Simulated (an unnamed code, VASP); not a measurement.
# How long does HSE06 take for CClF3?

The system is a crystal of composition CClF3. A run at the HSE06 level (10 atoms, 3×3×3 k mesh) took 42 s in the unnamed code, on 2 threads of an Intel Xeon 6975P-C (Granite Rapids).

Cell: 10 atoms, space group Cmc2_1, edges of 5.973, 5.973 and 4.679 Å, angles of 90°, 90° and 106.2°, 16.03 Å³ per atom. Single points with forces, stress, populations and field gradients, computed with the unnamed code. Settings: no spin polarisation. Each run used 2 threads of an Intel Xeon 6975P-C (Granite Rapids).

| Method | Basis | k mesh | Gap (eV) | Pressure (GPa) | Largest force (eV/Å) | Wall time | Notes |
| --- | --- | --- | --- | --- | --- | --- | --- |
| LDA | PAW (an earlier set), 420 eV | 4×4×5 | 6.40 | −2.1 | 0.450 | 7.3 s |  |
| r²SCAN | PAW (an earlier set), 500 eV | 4×4×5 | 7.19 | −0.2 | 0.191 | 17 s | also fields on a grid |
| HSE06 | PAW (an earlier set), 420 eV | 3×3×3 | 8.42 | −0.8 | 0.625 | 42 s |  |

No ratio to LDA is drawn for r²SCAN or HSE06, since the runs differ in settings.

Starting cell: 10 atoms, space group Cmc2_1, edges of 5.973, 5.973 and 4.679 Å, angles of 90°, 90° and 106.2°, 16.03 Å³ per atom. Relaxations of cell and atoms, computed with the unnamed code. Settings: a 4×4×4 k mesh; no spin polarisation.

| Method | Basis | Relaxed volume (Å³/atom) | Gap (eV) | Wall time | Hardware |
| --- | --- | --- | --- | --- | --- |
| PBE | PAW, 420 eV | 20.72 | 6.49 | 3.6 min | 1 thread, Arm Neoverse V1 |
| r²SCAN | PAW, 500 eV | 17.12 | 7.19 | 3.3 min | 1 thread, Arm Neoverse V2 |

No cost ratio is given, since the runs differ in hardware and settings.

The cell is the same as at the start just above. Single points with forces and stress, run with VASP 6.6.1. Settings: no spin polarisation.

| Method | Basis | k mesh | Gap (eV) | Pressure (GPa) | Largest force (eV/Å) | Hardware | Notes |
| --- | --- | --- | --- | --- | --- | --- | --- |
| PBEsol | PAW (C, Cl, F), 520 eV | 4×4×5 | 6.73 | 0.9 | 0.125 | 1 MPI rank, Intel Xeon 6975P-C (Granite Rapids) | also field gradients |
| r²SCAN | PAW (C, Cl, F), 660 eV | 4×4×4 | 7.35 | −0.1 | 0.024 | 1 MPI rank, AMD EPYC (Zen 4) | also fields on a grid |
| HSE06 | PAW (C, Cl, F), 520 eV | 3×3×3 | 8.59 | −0.7 | 0.481 | 1 MPI rank, AMD EPYC 9R14 (Zen 4) | PRECFOCK = Fast; also field gradients |

The HSE06 (unnamed code) run was launched with `dft run input.yaml --threads 2 --pin off --max-ram 5120MiB --backend cpu --events-out ev --progress --plain --runs-dir out`.

Each time is the wall time of a single run on a host shared with other jobs, which makes it rough. The unnamed code was a development build of December 2026, and later builds may differ in speed. Gaps are read on the k mesh, which can miss the band edges. The results hold for the settings shown, and need not be converged.
